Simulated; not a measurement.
The cost of calculations on CrH8O4F2

CrH8O4F2 has 15 atoms, and is taken here with a charge of −1 and with spin multiplicity 2. A run at the PBE0-D4/def2-TZVPD level (360 basis functions) finished in 50 s, on 4 threads of an Intel Xeon 6975P-C (Granite Rapids).

Neighbour distances: Cr–F 1.94 Å, Cr–O 2.16 to 2.28 Å, O–H 0.97 to 0.99 Å. Single points, run with an electronic-structure code. Settings: def2-TZVPD (360 functions); unrestricted; no search from other starts. Each run used 4 threads of an Intel Xeon 6975P-C (Granite Rapids).

Method     Energy (hartree)  Wall time  Notes
PBE-D4     −1549.50855       17 s       started from an earlier run
r²SCAN-D4  −1549.99059       42 s       started from an earlier run
PBE0-D4    −1549.51170       50 s

No ratio to PBE-D4 is drawn for r²SCAN-D4 or PBE0-D4, because of different settings or a start from an earlier run. The highest filled level lies above zero in at least one run, where the extra charge is then held only by the finite basis. ⟨S²⟩ of the unrestricted determinant reaches 2.44, against 0.75 for a pure spin state.

The PBE0-D4 run was launched with:
    dft run in.yaml --threads 4 --pin off --events-out ev --progress --plain --max-ram 8704MiB

Each time is the wall time of a single run on a host shared with other jobs, which makes it rough. The program was a development build of December 2026, and later builds may differ in speed. Results belong to these settings; their convergence is not shown here.
